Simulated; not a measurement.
ZnAl2Te4 at 2 levels of theory: results, times and hardware

The system is a crystal of composition ZnAl2Te4. A relaxation of cell and atoms at the r²SCAN+rVV10 level (7 atoms, 4×4×8 k mesh) finished in 1.7 min, on 4 threads of an Intel Xeon Platinum 8581C (Emerald Rapids). Every run below took under five minutes.

Starting cell: 7 atoms, space group P4/mmm, edges of 7.345, 7.345 and 3.345 Å, angles of 90°, 25.78 Å³ per atom. Relaxation of cell and atoms, computed with an electronic-structure code. Further output: fields on a grid. Settings: plane waves to 500 eV with PAW; a 4×4×8 k mesh; no spin polarisation. r²SCAN+rVV10 took 1.7 min on 4 threads of an Intel Xeon Platinum 8581C (Emerald Rapids). Result: relaxed volume 26.97 Å³/atom, no gap.

Starting cell: 7 atoms, space group P4/mmm, edges of 7.200, 7.200 and 4.179 Å, angles of 90°, 30.95 Å³ per atom. Relaxation of cell and atoms, computed with an electronic-structure code. Further output: fields on a grid. Settings: plane waves to 420 eV with PAW; a 4×4×6 k mesh; no spin polarisation. PBEsol took 35 s on 4 threads of an Intel Xeon Platinum 8581C (Emerald Rapids). Result: relaxed volume 25.78 Å³/atom, no gap.

The r²SCAN+rVV10 run was launched with:
    dft run input.yaml --threads 4 --pin off --max-ram 4608MiB --backend cpu --events-out ev --progress --plain --runs-dir out

Each time is the wall time of a single run on a host shared with other jobs, which makes it rough. The program was a development build of December 2026, and later builds may differ in speed. The results hold for the settings shown, and need not be converged.
